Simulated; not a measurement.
# What PBE and r²SCAN cost for Cd3P2

The system is a crystal of composition Cd3P2. A relaxation of cell and atoms at the r²SCAN level (10 atoms, 5×5×5 k mesh) finished in 39 s, on 4 threads of an Arm Neoverse V1. Every run below took under a minute.

Starting cell: 10 atoms, space group Pn-3m, edges of 6.060 Å, angles of 90°, 22.25 Å³ per atom. Relaxations of cell and atoms, computed with an electronic-structure code. Settings: a 5×5×5 k mesh; no spin polarisation. Each run used 4 threads of an Arm Neoverse V1.

| Method | Basis | Relaxed volume (Å³/atom) | Gap (eV) | Wall time |
| --- | --- | --- | --- | --- |
| PBE | PAW (an earlier set), 420 eV | 24.50 | 0.06 | 20 s |
| PBEsol | PAW (an earlier set), 420 eV | 23.17 | 0.07 | 23 s |
| r²SCAN | PAW (an earlier set), 500 eV | 23.80 | none | 39 s |

No ratio to PBE is drawn for r²SCAN, since the runs differ in settings.

The r²SCAN run was launched with `dft run input.yaml --threads 4 --pin off --max-ram 10240MiB --backend cpu --events-out ev --progress --plain --runs-dir out`.

Times are wall-clock times, each measured once on a host shared with other jobs, which makes it rough. The times of the program are those of a development build of December 2026. Gaps are read on the k mesh, which can miss the band edges. Results belong to these settings; their convergence is not shown here.
